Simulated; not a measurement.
How long does CCSD(T) take for Ga5N4H16?

Ga5N4H16 has 25 atoms, and is taken here with a charge of −1 and with spin multiplicity 1. A run at the CCSD(T)/def2-SVP level (296 basis functions) finished in 20 s, on one NVIDIA H100 GPU and 2 threads of an AMD EPYC 7R13 (Zen 3), building on an earlier run. Every run below took under a minute.

Neighbour distances: Ga–N 1.96 to 2.02 Å, Ga–H 1.58 to 1.59 Å, N–H 1.02 to 1.03 Å. Single points, computed with an electronic-structure code. Settings: no search from other starts. Hardware for each run: one NVIDIA H100 GPU and 2 threads of an AMD EPYC 7R13 (Zen 3).

Method     Basis                      Energy (hartree)  Correlation energy (hartree)  HOMO–LUMO gap (eV)  Wall time  Notes
PBE-D4     def2-SVP (296 functions)   −9850.04477       –                             4.82                4.8 s      started from an earlier run
r²SCAN-D4  def2-TZVP (460 functions)  −9853.11616       –                             5.26                4.6 s      density fitting; started from an earlier run
HF         6-31G (203 functions)      −9841.90889       –                             11.93               3.3 s
HSE06-D4   def2-TZVP (460 functions)  −9851.75178       –                             5.77                5.5 s      density fitting; started from an earlier run
PBE0-D4    def2-SVP (296 functions)   −9850.28428       –                             6.86                5.0 s      started from an earlier run
ωB97M-V    def2-TZVP (460 functions)  −9852.63857       –                             10.16               10 s       density fitting; started from an earlier run; also forces
PBE-QIDH   def2-TZVP (460 functions)  −9850.02890       –                             –                   5.5 s      49 frozen orbitals; density fitting; started from an earlier run
MP2        def2-TZVP (460 functions)  −9845.75643       −2.06969                      –                   4.4 s      49 frozen orbitals; started from an earlier run
RPA@PBE    def2-TZVP (460 functions)  −9846.75310       −3.27314                      –                   7.0 s      49 frozen orbitals; started from an earlier run
CCSD(T)    def2-SVP (296 functions)   −9844.14155       −1.94930                      –                   20 s       49 frozen orbitals; started from an earlier run

No ratio to PBE-D4/def2-SVP is drawn for the higher levels, because of different settings or a start from an earlier run. A busy host probably lengthened the run of PBE-D4/def2-SVP.

The CCSD(T)/def2-SVP run was launched with:
    dft run in.yaml --threads 2 --pin off --events-out ev --progress --plain --max-ram 22528MiB --backend cuda --devices 0, --max-vram 18GiB

Times are wall-clock times, each measured once on a host shared with other jobs, which makes it rough. Other jobs may have used the GPU too. The program was a development build of December 2026, and later builds may differ in speed. The results hold for the settings shown, and need not be converged.
